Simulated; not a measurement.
Timings for C4H13BFN: r²SCAN, CCSD(T) and more

C4H13BFN (SMILES CCCC[BH-]([NH3+])F) has 20 atoms, and is taken here as neutral and with spin multiplicity 1. A run at the CCSD(T)/def2-SVP level (163 basis functions) finished in 68 s, on 4 threads of an Arm Neoverse V1.

Neighbour distances include: B–F 1.40 Å, C–C 1.53 Å, B–N 1.68 Å, B–C 1.61 Å. Single points, run with an electronic-structure code. Each run used 4 threads of an Arm Neoverse V1.

Method   Basis                       Energy (hartree)  Correlation energy (hartree)  HOMO–LUMO gap (eV)  Dipole (D)  Wall time  Notes
PBE0     def2-SVPD (247 functions)   −339.16144        –                             7.05                5.00        8.4 s      also forces
MP2      def2-TZVPP (399 functions)  −339.12804        −1.30364                      –                   –           13 s       7 frozen orbitals
CCSD(T)  def2-SVP (163 functions)    −338.59843        −1.15837                      –                   –           68 s       7 frozen orbitals

No ratio to PBE0/def2-SVPD is drawn for MP2/def2-TZVPP or CCSD(T)/def2-SVP, since the runs differ in settings.

Another geometry was used too. Neighbour distances include: B–F 1.39 Å, C–C 1.52 to 1.53 Å, B–N 1.68 Å, B–C 1.62 Å. Single point, computed with an electronic-structure code. Settings: def2-SVP (163 functions); no search from other starts. r²SCAN-D4 took 2.6 s on 4 threads of an Arm Neoverse V1. Result: energy −339.32993 hartree.

The CCSD(T)/def2-SVP run was launched with:
    dft run input.yaml --threads 4 --pin off --max-ram 7830MiB --events-out events.jsonl --progress --plain --runs-dir runs

Times are wall-clock times, each measured once on a shared host, where other jobs can slow it. The program was a development build of December 2026, and later builds may differ in speed. Unless noted, its times include a search for a lower state from other starts. The results hold for the settings shown, and need not be converged.
